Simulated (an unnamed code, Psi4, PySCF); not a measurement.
BSiH3F2: results and run times by method

BSiH3F2 (SMILES FB(F)[SiH3]) has 7 atoms, and is taken here as neutral and with spin multiplicity 1. A run at the CCSD(T)/def2-TZVPP level (177 basis functions) finished in 37 s in the unnamed code, on 4 threads of an Arm Neoverse N1.

Neighbour distances: B–Si 2.03 Å, B–F 1.32 Å, Si–H 1.48 to 1.49 Å. Single points, computed with the unnamed code. Each one ran with 4 threads of an Arm Neoverse N1.

Method      Basis                       Energy (hartree)  Correlation energy (hartree)  HOMO–LUMO gap (eV)  Wall time  Notes
LDA         def2-TZVPP (177 functions)  −513.31061        –                             5.49                0.96 s
revPBE-D4   def2-TZVPP (177 functions)  −515.91510        –                             5.68                1.5 s
B97M-V      def2-TZVPP (177 functions)  −515.90810        –                             6.18                6.5 s
r²SCAN      def2-TZVPP (177 functions)  −515.91675        –                             –                   3.2 s
HSE06-D4    def2-TZVPP (177 functions)  −515.67893        –                             7.18                2.5 s
PBE0-D4     def2-TZVPP (177 functions)  −515.69571        –                             7.97                2.1 s
r²SCAN0-D4  def2-TZVPP (177 functions)  −515.88700        –                             8.33                3.6 s
PBE-QIDH    def2-TZVPP (177 functions)  −515.58147        –                             –                   3.9 s      8 frozen orbitals
MP2         def2-QZVPP (331 functions)  −515.26290        −0.78004                      –                   11 s       8 frozen orbitals
RPA@PBE     def2-TZVPP (177 functions)  −515.56761        −1.15821                      –                   3.5 s      8 frozen orbitals
CCSD(T)     def2-TZVPP (177 functions)  −515.23131        −0.76750                      –                   37 s       8 frozen orbitals

With matching settings and hardware, PBE-QIDH/def2-TZVPP took about 2.6 times as long as revPBE-D4/def2-TZVPP, RPA@PBE/def2-TZVPP about 2.3 times and CCSD(T)/def2-TZVPP about 25 times. No ratio to revPBE-D4/def2-TZVPP is drawn for r²SCAN/def2-TZVPP or MP2/def2-QZVPP, since the runs differ in settings.

Another geometry was used too. Neighbour distances: B–Si 2.04 Å, B–F 1.32 Å, Si–H 1.49 to 1.50 Å. NMR calculations, computed with PySCF 2.14.0 (with in-house routines). Settings: pcSseg-2 (193 functions); density fitting. Each run used 1 thread of an Arm Neoverse N1.

Method  Mean H shielding (ppm)  HOMO–LUMO gap (eV)
PBE     27.63                   5.64
B3LYP   27.91                   7.55

Neighbour distances: B–Si 2.03 Å, B–F 1.32 Å, Si–H 1.48 to 1.49 Å. Single points, run with Psi4 1.11. Settings: density fitting. Each one ran with 2 threads of an AMD EPYC 7R43 (Zen 3).

Method     Basis                       Energy (hartree)  Correlation energy (hartree)  HOMO–LUMO gap (eV)  Dipole (D)  Notes
PBE-D4     def2-TZVPP (177 functions)  −515.66021        –                             5.63                0.80
r²SCAN-D4  def2-TZVPP (177 functions)  −515.91771        –                             6.22                0.86
B3LYP-D4   def2-TZVPP (177 functions)  −516.08095        –                             7.54                0.94
MP2        def2-QZVPP (331 functions)  −515.26254        −0.77974                      –                   –           8 frozen orbitals; density fitting for correlation
CCSD(T)    def2-TZVPP (177 functions)  −515.23179        −0.76802                      –                   –           8 frozen orbitals; density fitting for correlation

No ratio to PBE-D4/def2-TZVPP is drawn for the higher levels, since the runs differ in settings.

The CCSD(T)/def2-TZVPP (unnamed code) run was launched with:
    dft run in.yaml --threads 4 --pin off --events-out ev --progress --plain --max-ram 10444MiB

Each time is the wall time of a single run on a host shared with other jobs, which makes it rough. The unnamed code was a development build of December 2026, and later builds may differ in speed. Unless noted, its times include a search for a lower state from other starts. The results hold for the settings shown, and need not be converged.
